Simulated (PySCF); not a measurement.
# Timings for C12H17OP: KT3 and PBE0

C12H17OP (SMILES CC1(C)CCP(C)(=O)c2ccccc21) has 31 atoms, and is taken here as neutral and with spin multiplicity 1. An NMR calculation at the PBE0/pcSseg-2 level (749 basis functions) finished in 3.2 min in PySCF, on 2 threads of an Arm Neoverse N1. Every run below took under five minutes.

Neighbour distances: P–O 1.50 Å, C–P 1.81 to 1.82 Å, C–C 1.39 to 1.54 Å, C–H 1.09 to 1.10 Å. NMR calculations, computed with PySCF 2.14.0 (with in-house routines). Settings: pcSseg-2 (749 functions); density fitting. Each run used 2 threads of an Arm Neoverse N1.
- KT3: 2.2 min; mean C shielding 99.8 ppm, mean H shielding 28.43 ppm, HOMO–LUMO gap 4.37 eV
- PBE0: 3.2 min; mean C shielding 96.5 ppm, mean H shielding 28.27 ppm, HOMO–LUMO gap 6.39 eV

No cost ratio is given, since the runs differ in settings.

Times are wall-clock times, each measured once on a host shared with other jobs, which makes it rough. Results belong to these settings; their convergence is not shown here.
